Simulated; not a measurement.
The cost of calculations on Zr3N3

Zr3N3 has 6 atoms, and is taken here with a charge of −1 and with spin multiplicity 1. A run at the PBE0-D4/def2-TZVPD level (231 basis functions) took 14 s, on 4 threads of an Arm Neoverse V2. Every run below took under a minute.

Neighbour distances: Zr–Zr 2.91 to 2.97 Å, Zr–N 1.88 to 2.07 Å. Single points, computed with an electronic-structure code. Settings: def2-TZVPD (231 functions); no search from other starts; core potential. Each run used 4 threads of an Arm Neoverse V2.

Method     Energy (hartree)  HOMO–LUMO gap (eV)  Wall time  Notes
PBE-D4     −305.52107        –                   15 s       started from an earlier run
r²SCAN-D4  −305.60942        0.00                29 s       started from an earlier run
PBE0-D4    −305.39279        0.67                14 s

No ratio to PBE-D4 is drawn for r²SCAN-D4 or PBE0-D4, because of different settings or a start from an earlier run. The highest filled level lies above zero in at least one run, where the extra charge is then held only by the finite basis.

The PBE0-D4 run was launched with:
    dft run in.yaml --threads 4 --pin off --events-out ev --progress --plain --max-ram 4787MiB

Times are wall-clock times, each measured once on a host shared with other jobs, which makes it rough. The times of the program are those of a development build of December 2026. The results hold for the settings shown, and need not be converged.
